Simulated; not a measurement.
# How long does HSE06 take for Ga64P63Se?

The system is a supercell of composition Ga64P63Se with a charge of −1 per cell. A run at the HSE06 level (128 atoms, 1×1×1 shifted k mesh) took 99 s, on one NVIDIA H100 GPU and 4 threads of an AMD EPYC 7R13 (Zen 3), building on an earlier run.

Cell: 128 atoms, edges of 15.420 Å, angles of 60°, 20.25 Å³ per atom. Single points with forces, computed with an electronic-structure code. Settings: no spin polarisation. Hardware for each run: one NVIDIA H100 GPU and 4 threads of an AMD EPYC 7R13 (Zen 3).
- PBE (plane waves to 420 eV with PAW (an earlier set); 2×2×2 shifted mesh; started from an earlier run; also populations and analysis of states): 39 s; no gap, largest force 0.116 eV/Å
- r²SCAN (plane waves to 500 eV with PAW (an earlier set); 2×2×2 shifted mesh): 23 s; gap 0.05 eV, largest force 0.119 eV/Å
- HSE06 (plane waves to 420 eV with PAW (an earlier set); 1×1×1 shifted mesh; started from an earlier run; also populations and analysis of states): 99 s; largest force 0.088 eV/Å

No ratio to PBE is drawn for r²SCAN or HSE06, since the runs differ in settings. At one k point in this cell, the results of HSE06 may be off.

Times are wall-clock times, each measured once on a shared host, where other jobs can slow it. Other jobs may have used the GPU too. The times of the program are those of a development build of December 2026. Gaps lie between the cell's highest filled and lowest empty level on the k mesh. Results belong to these settings; their convergence is not shown here.
